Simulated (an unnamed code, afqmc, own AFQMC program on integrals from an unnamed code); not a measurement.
# Timings for N2H2: PBE, CCSDT(Q) and more

N2H2 has 4 atoms, and is taken here as neutral and with spin multiplicity 1. A run at the CCSDT(Q)/cc-pVTZ level (88 basis functions) needed 32 s in the unnamed code, on one NVIDIA H100 GPU and 1 thread of an AMD EPYC 7R13 (Zen 3).

Neighbour distances: N–N 1.20 Å, N–H 1.04 Å. Single points, run with the unnamed code.

| Method | Basis | Energy (hartree) | Correlation energy (hartree) | Wall time | Hardware | Notes |
| --- | --- | --- | --- | --- | --- | --- |
| PBE | cc-pVTZ (88 functions) | −110.52274 | – | 1.6 s | 1 thread, AMD EPYC 7R13 (Zen 3) | unrestricted |
| r²SCAN | cc-pVTZ (88 functions) | −110.58394 | – | 3.1 s | 1 thread, AMD EPYC 7R13 (Zen 3) | unrestricted |
| HF | cc-pVTZ (88 functions) | −110.01104 | – | 1.6 s | 1 thread, AMD EPYC 7R13 (Zen 3) | unrestricted |
| B3LYP | cc-pVTZ (88 functions) | −110.65102 | – | 2.0 s | 1 thread, AMD EPYC 7R13 (Zen 3) | unrestricted |
| PBE0 | cc-pVTZ (88 functions) | −110.51961 | – | 2.0 s | 1 thread, AMD EPYC 7R13 (Zen 3) | unrestricted |
| ωB97M-V | cc-pVTZ (88 functions) | −110.60806 | – | 6.5 s | 1 thread, AMD EPYC 7R13 (Zen 3) | unrestricted |
| B2PLYP | cc-pVTZ (88 functions) | −110.56262 | – | 3.1 s | 1 thread, AMD EPYC 7R13 (Zen 3) | 2 frozen orbitals; unrestricted |
| RPA@PBE | cc-pVTZ (88 functions) | −110.62246 | −0.63929 | 3.3 s | 1 thread, AMD EPYC 7R13 (Zen 3) | 2 frozen orbitals; unrestricted |
| CCSD(T) | cc-pVTZ (88 functions) | −110.43661 | −0.42759 | 9.5 s | 1 thread, AMD EPYC 7R13 (Zen 3) | 2 frozen orbitals; also forces |
| CCSD(T) | def2-QZVPP (174 functions) | −110.47242 | −0.45296 | 2.3 s | 1 × NVIDIA H100 + 1 thread, AMD EPYC 7R13 (Zen 3) | 2 frozen orbitals |
| CCSDT(Q) | cc-pVTZ (88 functions) | −110.43804 | −0.42700 | 32 s | 1 × NVIDIA H100 + 1 thread, AMD EPYC 7R13 (Zen 3) | 2 frozen orbitals; unrestricted |
| CCSDTQ | cc-pVDZ (38 functions) | −110.32486 | −0.34857 | 15 s | 1 × NVIDIA H100 + 2 threads, AMD EPYC 7R13 (Zen 3) | 2 frozen orbitals |

No ratio to PBE/cc-pVTZ is drawn for the higher levels, because of different hardware or settings or searches for a lower state. ⟨S²⟩ of the unrestricted determinant reaches 0.35, against 0.00 for a pure spin state. The T1 diagnostic reaches 0.088, so coupled cluster is less dependable here than usual. A busy host probably lengthened the run of CCSDTQ/cc-pVDZ.

The geometry is the same as above. Single points, run with afqmc (an in-house AFQMC program). Settings: unrestricted; 12 correlated electrons; integrals made beforehand.

| Method | Basis | Energy (hartree) | Hardware | Notes |
| --- | --- | --- | --- | --- |
| AFQMC/HF | cc-pVDZ (38 functions) | −110.32873 | 1 thread, Arm Neoverse V2 | phaseless, with the HF trial state; statistical error 3.20 millihartree |
| AFQMC/HF | cc-pVTZ (88 functions) | −110.43754 | 1 × NVIDIA H100 + 2 threads, AMD EPYC 7R13 (Zen 3) | phaseless, with the HF trial state; statistical error 1.03 millihartree |

The CCSDT(Q)/cc-pVTZ run was launched with `dft run in.yaml --threads 1 --pin off --events-out ev --progress --plain --max-ram 16896MiB --backend cuda --devices 0, --max-vram 18GiB`.

Times are wall-clock times, each measured once on a shared host, where other jobs can slow it. Other jobs may have used the GPU too. The times of the unnamed code are those of a development build of December 2026. Unless noted, its times include a search for a lower state from other starts. The results hold for the settings shown, and need not be converged.
